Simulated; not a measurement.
# PbSnO4 at 2 levels of theory: results, times and hardware

The system is a crystal of composition PbSnO4. A relaxation of cell and atoms at the r²SCAN level (12 atoms, 8×8×8 k mesh) finished in 9.5 min, on 2 threads of an Arm Neoverse V1. Every run below took under ten minutes.

Starting cell: 12 atoms, space group Cmmm, edges of 5.887 Å, angles of 108.3°, 108.3° and 111.8°, 13.07 Å³ per atom. Relaxation of cell and atoms, computed with an electronic-structure code. Settings: plane waves to 500 eV with PAW; an 8×8×8 k mesh; no spin polarisation. r²SCAN took 9.5 min on 2 threads of an Arm Neoverse V1. Result: relaxed volume 13.06 Å³/atom, gap 0.23 eV.

Starting cell: 12 atoms, space group Cmmm, edges of 5.974, 5.974 and 5.975 Å, angles of 108.2°, 108.2° and 112°, 13.66 Å³ per atom. Relaxation of cell and atoms, computed with an electronic-structure code. Settings: plane waves to 420 eV with PAW; an 8×8×8 k mesh; no spin polarisation. PBE took 5.2 min on 2 threads of an Arm Neoverse V2. Result: relaxed volume 13.65 Å³/atom, no gap.

The r²SCAN run was launched with `dft run input.yaml --threads 2 --pin off --max-ram 5120MiB --backend cpu --events-out ev --progress --plain --runs-dir out`.

Each time is the wall time of a single run on a shared host, where other jobs can slow it. The program was a development build of December 2026, and later builds may differ in speed. Gaps are read on the k mesh, which can miss the band edges. Results belong to these settings; their convergence is not shown here.
